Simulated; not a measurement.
# Timings for W6: PBE, PBE0 and more

W6 has 6 atoms, and is taken here with a charge of +1 and with spin multiplicity 6, which need not be its ground state. A run at the PBE0-D4/def2-TZVP level (240 basis functions) finished in 39 s, on 4 threads of an Arm Neoverse V2, building on an earlier run. Every run below took under a minute.

Neighbour distances: W–W 2.45 to 3.80 Å. Single points, run with an electronic-structure code. Settings: def2-TZVP (240 functions); unrestricted; no search from other starts; core potential; started from an earlier run. Hardware for each run: 4 threads of an Arm Neoverse V2.

| Method | Energy (hartree) | Wall time |
| --- | --- | --- |
| PBE-D4 | −402.57978 | 15 s |
| r²SCAN-D4 | −402.45913 | 39 s |
| PBE0-D4 | −402.15962 | 39 s |

No ratio to PBE-D4 is drawn for r²SCAN-D4 or PBE0-D4, because of a start from an earlier run.

The PBE0-D4 run was launched with `dft run in.yaml --threads 4 --pin off --events-out ev --progress --plain --max-ram 4787MiB`.

Times are wall-clock times, each measured once on a shared host, where other jobs can slow it. The program was a development build of December 2026, and later builds may differ in speed. Results belong to these settings; their convergence is not shown here.
